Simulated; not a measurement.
# The cost of calculations on Ba4Zr3SnO12

The system is a periodic cell of composition Ba4Zr3SnO12. A run at the HSE06+SOC level (40 atoms, 1×1×1 k mesh) took 72 s, on one NVIDIA GB300 GPU and 8 threads of an Arm Neoverse V2.

Cell: 40 atoms, edges of 8.330 Å, angles of 90°, 14.45 Å³ per atom. Single point with forces, populations and analysis of states, computed with an electronic-structure code. Settings: plane waves to 420 eV with PAW; a 1×1×1 k mesh; noncollinear spin. HSE06+SOC took 72 s on one NVIDIA GB300 GPU and 8 threads of an Arm Neoverse V2. Result: gap 4.75 eV, largest force 0.213 eV/Å.

Starting cell: 40 atoms, edges of 8.333 Å, angles of 90°, 14.46 Å³ per atom. Relaxation of the atoms and part of the cell, run with an electronic-structure code. Further output: populations. Settings: plane waves to 420 eV with PAW; a 1×1×1 shifted k mesh; no spin polarisation; symmetry off. PBEsol took 5.0 s on one NVIDIA GB300 GPU and 8 threads of an Arm Neoverse V2. Result: relaxed volume 14.45 Å³/atom, gap 4.14 eV.

The HSE06+SOC run was launched with `dft run in.yaml --threads 8 --pin off --max-ram 76000MiB --runs-dir r --events-out ev --progress --plain --backend cuda --devices 0,`.

Times are wall-clock times, each measured once on a shared host, where other jobs can slow it. Other jobs may have used the GPU too. The program was a development build of December 2026, and later builds may differ in speed. With spin, its times can include a search for a lower state. Gaps are read on the k mesh, which can miss the band edges. The 1×1×1 mesh is coarse, and a denser one would cost more. Results belong to these settings; their convergence is not shown here.
